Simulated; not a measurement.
# C2Ti2: results and run times by method

C2Ti2 has 4 atoms, and is taken here as neutral and with spin multiplicity 1. A run at the CCSD(T)/def2-TZVPP level (190 basis functions) needed 4.0 min, on 2 threads of an Arm Neoverse V1, building on an earlier run.

Neighbour distances: Ti–Ti 1.89 Å, Ti–C 1.87 Å, C–C 1.28 Å. Single points, computed with an electronic-structure code. Settings: no search from other starts; started from an earlier run. Each one ran with 2 threads of an Arm Neoverse V1.

| Method | Basis | Energy (hartree) | Correlation energy (hartree) | HOMO–LUMO gap (eV) | Dipole (D) | Wall time | Notes |
| --- | --- | --- | --- | --- | --- | --- | --- |
| PBE-D4 | def2-TZVP (152 functions) | −1774.34553 | – | 0.19 | 10.84 | 5.5 s | also forces |
| revPBE-D4 | def2-TZVP (152 functions) | −1774.67468 | – | 0.21 | – | 4.0 s |  |
| B97M-V | def2-TZVP (152 functions) | −1774.41940 | – | 0.48 | – | 2.1 min |  |
| r²SCAN-D4 | def2-TZVP (152 functions) | −1774.74306 | – | 0.42 | – | 9.0 s |  |
| PBE0-D4 | def2-TZVP (152 functions) | −1774.34065 | – | 2.35 | – | 6.0 s |  |
| CCSD(T) | def2-TZVPP (190 functions) | −1773.42983 | −1.22963 | – | – | 4.0 min | 12 frozen orbitals |

No ratio to PBE-D4/def2-TZVP is drawn for the higher levels, since the runs differ in settings. The T1 diagnostic reaches 0.057, so coupled cluster is less dependable here than usual.

The CCSD(T)/def2-TZVPP run was launched with `dft run in.yaml --threads 2 --pin off --events-out ev --progress --plain --max-ram 4352MiB`.

Each time is the wall time of a single run on a host shared with other jobs, which makes it rough. The times of the program are those of a development build of December 2026. Results belong to these settings; their convergence is not shown here.
